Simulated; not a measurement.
# EuZn2Ga2 at 3 levels of theory: results, times and hardware

The system is a crystal of composition EuZn2Ga2. A relaxation of cell and atoms at the r²SCAN level (5 atoms, 10×10×10 k mesh) finished in 1.8 min, on 8 threads of an Arm Neoverse V2. Every run below took under five minutes.

Starting cell: 5 atoms, space group I4/mmm, edges of 6.171 Å, angles of 139.6°, 139.6° and 58.5°, 19.59 Å³ per atom. Relaxations of cell and atoms, computed with an electronic-structure code. Further output: populations. Settings: a 10×10×10 k mesh; spin-polarised.

| Method | Basis | Relaxed volume (Å³/atom) | Gap (eV) | Net moment (μB) | Wall time | Hardware | Notes |
| --- | --- | --- | --- | --- | --- | --- | --- |
| PBE | PAW, 420 eV | 19.86 | none | 6.90 | 64 s | 8 threads, Arm Neoverse V1 | also fields on a grid |
| PBEsol | PAW, 420 eV | 18.65 | none | 6.86 | 62 s | 8 threads, Arm Neoverse V1 | also fields on a grid |
| r²SCAN | PAW, 500 eV | 19.24 | none | 6.91 | 1.8 min | 8 threads, Arm Neoverse V2 |  |

No ratio to PBE is drawn for r²SCAN, since the runs differ in hardware and settings.

The r²SCAN run was launched with `dft run input.yaml --threads 8 --pin off --max-ram 14336MiB --backend cpu --events-out ev --progress --plain --runs-dir out`.

Times are wall-clock times, each measured once on a shared host, where other jobs can slow it. The times of the program are those of a development build of December 2026. Some runs may not have reached the lowest state. The results hold for the settings shown, and need not be converged.
